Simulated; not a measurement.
# What r²SCAN and CAM-B3LYP cost for C2H7Si2

C2H7Si2 has 11 atoms, and is taken here with a charge of +1 and with spin multiplicity 1. A run at the CAM-B3LYP/def2-SVPD level (144 basis functions) needed 2.4 s, on 4 threads of an Arm Neoverse V2. Every run below took under a minute.

Neighbour distances: Si–C 1.84 to 1.86 Å, C–C 1.35 Å, Si–H 1.49 Å, C–H 1.09 Å. Single points, computed with an electronic-structure code. Each run used 4 threads of an Arm Neoverse V2.
- r²SCAN-D4 (ANO-RCC-VTZP, 226 functions; unrestricted): 12 s; energy −660.24024 hartree
- CAM-B3LYP (def2-SVPD, 144 functions; density fitting): 2.4 s; energy −658.76119 hartree

No ratio is drawn from the two times, since the runs differ in settings.

The CAM-B3LYP/def2-SVPD run was launched with `dft run in.yaml --threads 4 --pin off --events-out ev --progress --plain --max-ram 10444MiB`.

Times are wall-clock times, each measured once on a host shared with other jobs, which makes it rough. The program was a development build of December 2026, and later builds may differ in speed. Unless noted, its times include a search for a lower state from other starts. Results belong to these settings; their convergence is not shown here.
